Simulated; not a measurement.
# Timings for CH6GaNSi: PBE, CCSD(T) and more

CH6GaNSi has 10 atoms, and is taken here as neutral and with spin multiplicity 1. A run at the CCSD(T)/def2-TZVPP level (236 basis functions) took 3.3 min, on 4 threads of an Arm Neoverse N1. Every run below took under five minutes.

Neighbour distances include: Ga–Si 2.35 Å, Ga–N 1.87 Å, Ga–C 1.94 Å, Si–N 1.80 Å. Single points, run with an electronic-structure code. Each run used 4 threads of an Arm Neoverse N1.

| Method | Basis | Energy (hartree) | Correlation energy (hartree) | HOMO–LUMO gap (eV) | Dipole (D) | Wall time | Notes |
| --- | --- | --- | --- | --- | --- | --- | --- |
| PBE-D4 | def2-TZVPP (236 functions) | −2310.27579 | – | 3.48 | 2.98 | 4.0 s | also forces |
| r²SCAN-D4 | def2-TZVPP (236 functions) | −2310.74088 | – | 3.86 | 3.11 | 8.0 s | also forces |
| B3LYP-D4 | def2-TZVPP (236 functions) | −2310.91803 | – | 4.91 | 2.98 | 8.0 s | also forces |
| PBE0-D4 | def2-TZVPP (236 functions) | −2310.34927 | – | 5.29 | – | 5.5 s |  |
| ωB97X-V | def2-TZVPP (236 functions) | −2310.57462 | – | 9.40 | – | 14 s |  |
| B2PLYP | def2-TZVPP (236 functions) | −2310.26002 | – | – | – | 9.0 s | 16 frozen orbitals |
| MP2 | def2-QZVPP (453 functions) | −2309.07345 | −1.02837 | – | – | 38 s | 16 frozen orbitals |
| CCSD(T) | def2-TZVPP (236 functions) | −2308.80201 | −0.81027 | – | – | 3.3 min | 16 frozen orbitals |

On like hardware and at like settings, r²SCAN-D4/def2-TZVPP took about 2.0 times as long as PBE-D4/def2-TZVPP, and B3LYP-D4/def2-TZVPP about 2.0 times. No ratio to PBE-D4/def2-TZVPP is drawn for the other higher levels, since the runs differ in settings.

The CCSD(T)/def2-TZVPP run was launched with `dft run in.yaml --threads 4 --pin off --events-out ev --progress --plain --max-ram 10444MiB`.

Each time is the wall time of a single run on a shared host, where other jobs can slow it. The times of the program are those of a development build of December 2026. Unless noted, its times include a search for a lower state from other starts. The results hold for the settings shown, and need not be converged.
